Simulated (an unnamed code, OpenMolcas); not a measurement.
Timings for InH3O2: PBE, CCSD(T) and more

InH3O2 has 6 atoms, and is taken here as neutral and with spin multiplicity 1. A run at the CCSD(T)/def2-TZVPP level (154 basis functions) finished in 6.0 s in the unnamed code, on 4 threads of an Arm Neoverse V2.

Neighbour distances: In–O 1.98 Å, In–H 1.70 Å, O–H 0.96 Å. The geometry need not be a minimum. Single points, run with the unnamed code. Settings: core potential. Each run used 4 threads of an Arm Neoverse V2.

Method     Basis                       Energy (hartree)  Correlation energy (hartree)  HOMO–LUMO gap (eV)  Wall time  Notes
LDA        def2-TZVPP (154 functions)  −341.06864        –                             –                   0.45 s
PBE-D4     def2-TZVPP (154 functions)  −342.32366        –                             –                   0.70 s
B97M-V     def2-TZVPP (154 functions)  −342.43333        –                             –                   2.8 s
r²SCAN-D4  def2-TZVPP (154 functions)  −342.47670        –                             –                   1.4 s
B3LYP-D4   def2-TZVPP (154 functions)  −342.55324        –                             –                   0.90 s
PBE0-D4    def2-TZVPP (154 functions)  −342.31641        –                             7.23                0.85 s
ωB97M-V    def2-TZVPP (154 functions)  −342.37695        –                             –                   2.6 s
PBE-QIDH   def2-TZVPP (154 functions)  −342.09121        –                             –                   1.6 s      6 frozen orbitals
MP2        def2-QZVPP (286 functions)  −341.79189        −1.01379                      –                   3.3 s      6 frozen orbitals
RPA@PBE    def2-TZVPP (154 functions)  −341.87942        −1.16431                      –                   1.8 s      6 frozen orbitals
CCSD(T)    def2-TZVPP (154 functions)  −341.57804        −0.80974                      –                   6.0 s      6 frozen orbitals

At the same numerical settings on the same kind of machine, PBE-QIDH/def2-TZVPP took about 0.57 times as long as B97M-V/def2-TZVPP, RPA@PBE/def2-TZVPP about 0.62 times and CCSD(T)/def2-TZVPP about 2.1 times. A ratio under one can come from fewer iterations or a quieter host. No ratio to B97M-V/def2-TZVPP is drawn for B3LYP-D4/def2-TZVPP, PBE0-D4/def2-TZVPP or MP2/def2-QZVPP, because of different settings or a very short run.

Another geometry was used too. Neighbour distances: In–O 1.93 to 1.94 Å, In–H 1.68 Å, O–H 0.95 to 0.96 Å. Single points, computed with OpenMolcas 26.06. Each run used 1 thread of an Intel Xeon Platinum 8259CL (Cascade Lake).

Method  Basis                    Energy (hartree)  Correlation energy (hartree)  HOMO–LUMO gap (eV)  Dipole (D)  Notes
HF      def2-SVP (69 functions)  −340.55694        –                             13.77               2.67        core potential; also forces
PBE0    def2-SVP (69 functions)  −342.10101        –                             7.29                2.21        core potential; also forces
B2PLYP  3-21G (55 functions)     −5867.80665       –                             –                   –           20 frozen orbitals
MP2     def2-SVP (69 functions)  −341.03131        −0.47437                      –                   –           6 frozen orbitals; core potential

The CCSD(T)/def2-TZVPP run was launched with:
    dft run in.yaml --threads 4 --pin off --events-out ev --progress --plain --max-ram 9574MiB

Each time is the wall time of a single run on a shared host, where other jobs can slow it. The unnamed code was a development build of December 2026, and later builds may differ in speed. Unless noted, its times include a search for a lower state from other starts. The results hold for the settings shown, and need not be converged.
